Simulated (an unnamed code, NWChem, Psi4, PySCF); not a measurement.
CsI: results and run times by method

CsI (SMILES [I][Cs]) has 2 atoms, and is taken here as neutral and with spin multiplicity 1. A run at the CCSD(T)/def2-TZVP level (79 basis functions) finished in 9.0 s in the unnamed code, on 1 thread of an Arm Neoverse V1.

Neighbour distances: Cs–I 3.32 Å. Single points, run with the unnamed code. Settings: def2-TZVP (79 functions); core potential. Each run used 1 thread of an Arm Neoverse V1.

Method   Energy (hartree)  Correlation energy (hartree)  HOMO–LUMO gap (eV)  Wall time  Notes
BLYP     −317.85949        –                             2.46                8.4 s
PBE      −317.94240        –                             2.66                6.6 s
r²SCAN   −318.07874        –                             3.50                13 s
HF       −316.61401        –                             7.37                2.1 s
B3LYP    −318.05429        –                             3.64                8.4 s
HSE06    −317.96129        –                             3.46                8.1 s
PBE0     −317.96440        –                             4.12                7.5 s
B2PLYP   −317.70295        –                             –                   11 s       4 frozen orbitals
MP2      −317.21579        −0.60178                      –                   2.2 s      4 frozen orbitals
RPA@PBE  −317.37151        −0.77097                      –                   10 s       4 frozen orbitals
CCSD(T)  −317.20372        −0.58970                      –                   9.0 s      4 frozen orbitals

At the same numerical settings on the same kind of machine, r²SCAN took about 1.5 times as long as BLYP, B3LYP about as long and MP2 about 0.26 times. A ratio under one can come from fewer iterations or a quieter host. No ratio to BLYP is drawn for the other higher levels, because of different settings or possibly different loads on the hosts. MP2 gives 102 % of the correlation energy of CCSD(T).

The geometry is the same as above. Single points, computed with Psi4 1.11. Settings: def2-TZVP (79 functions); core potential.

Method  Energy (hartree)  Correlation energy (hartree)  HOMO–LUMO gap (eV)  Dipole (D)  Notes
PBE     −317.94240        –                             2.66                10.98       also forces
r²SCAN  −318.07855        –                             3.50                11.55
HF      −316.61401        –                             7.37                12.27
B3LYP   −318.05429        –                             3.64                11.38
B2PLYP  −317.70297        –                             –                   –           4 frozen orbitals; density fitting for correlation
MP2     −317.21579        −0.60178                      –                   –           4 frozen orbitals
MP3     −317.18509        −0.57108                      –                   –           4 frozen orbitals
CCSD    −317.19299        −0.57898                      –                   –           4 frozen orbitals

MP2 gives 104 % of the correlation energy of CCSD.

The geometry is the same as above. Single points, computed with PySCF 2.14.0. Settings: def2-TZVP (79 functions); core potential. Hardware for each run: 1 thread of an AMD EPYC 7R43 (Zen 3).

Method   Energy (hartree)  Correlation energy (hartree)  HOMO–LUMO gap (eV)  Dipole (D)  Notes
PBE      −317.94240        –                             2.66                10.98
r²SCAN   −318.07874        –                             3.50                11.55
PBE0     −317.96440        –                             4.12                11.45
B2PLYP   −317.70295        –                             –                   –           4 frozen orbitals
CCSD(T)  −317.20372        −0.58970                      –                   –           4 frozen orbitals

The geometry is the same as above. Single points, computed with NWChem 7.3.0. Settings: def2-TZVP (79 functions); core potential.

Method   Energy (hartree)  Correlation energy (hartree)  HOMO–LUMO gap (eV)  Dipole (D)  Notes
PBE      −317.94240        –                             –                   –           also forces
r²SCAN   −318.07874        –                             3.50                11.55       also forces
HF       −316.61401        –                             7.37                12.27       also forces
TPSSh    −317.86676        –                             3.40                11.38       also forces
B2PLYP   −317.70295        –                             –                   –           4 frozen orbitals
MP2      −317.21579        −0.60178                      –                   –           4 frozen orbitals; also forces
MP3      −317.18509        −0.57108                      –                   –           4 frozen orbitals
CCSD(T)  −317.20372        −0.58970                      –                   –           4 frozen orbitals

MP2 gives 102 % of the correlation energy of CCSD(T).

The CCSD(T) (unnamed code) run was launched with:
    dft run input.yaml --threads 1 --pin off --max-ram 3480MiB --events-out events.jsonl --progress --plain --runs-dir runs

Each time is the wall time of a single run on a host shared with other jobs, which makes it rough. The times of the unnamed code are those of a development build of December 2026. Unless noted, its times include a search for a lower state from other starts. The results hold for the settings shown, and need not be converged.
